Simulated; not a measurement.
# How long does r²SCAN take for ZnSiNH2Cl?

ZnSiNH2Cl (SMILES Cl[Si]#[N+][ZnH2-]) has 6 atoms, and is taken here as neutral and with spin multiplicity 1. A run at the r²SCAN-D4/def2-SVP level (91 basis functions) needed 2.1 s, on 2 threads of an Arm Neoverse V2. Every run below took under ten seconds.

Neighbour distances: Zn–N 2.31 Å, Si–Cl 1.95 Å, Si–N 1.56 Å, Zn–H 1.51 Å. Single points, computed with an electronic-structure code. Hardware for each run: 2 threads of an Arm Neoverse V2.

| Method | Basis | Energy (hartree) | HOMO–LUMO gap (eV) | Wall time | Notes |
| --- | --- | --- | --- | --- | --- |
| r²SCAN-D4 | def2-SVP (91 functions) | −2584.29452 | 1.19 | 2.1 s | no search from other starts |
| HF | STO-3G (43 functions) | −2552.10062 | – | 2.5 s |  |

No ratio is drawn from the two times, since the runs differ in settings.

The r²SCAN-D4/def2-SVP run was launched with `dft run input.yaml --threads 2 --pin off --max-ram 4350MiB --events-out events.jsonl --progress --plain --runs-dir runs`.

Times are wall-clock times, each measured once on a host shared with other jobs, which makes it rough. The program was a development build of December 2026, and later builds may differ in speed. Unless noted, its times include a search for a lower state from other starts. The results hold for the settings shown, and need not be converged.
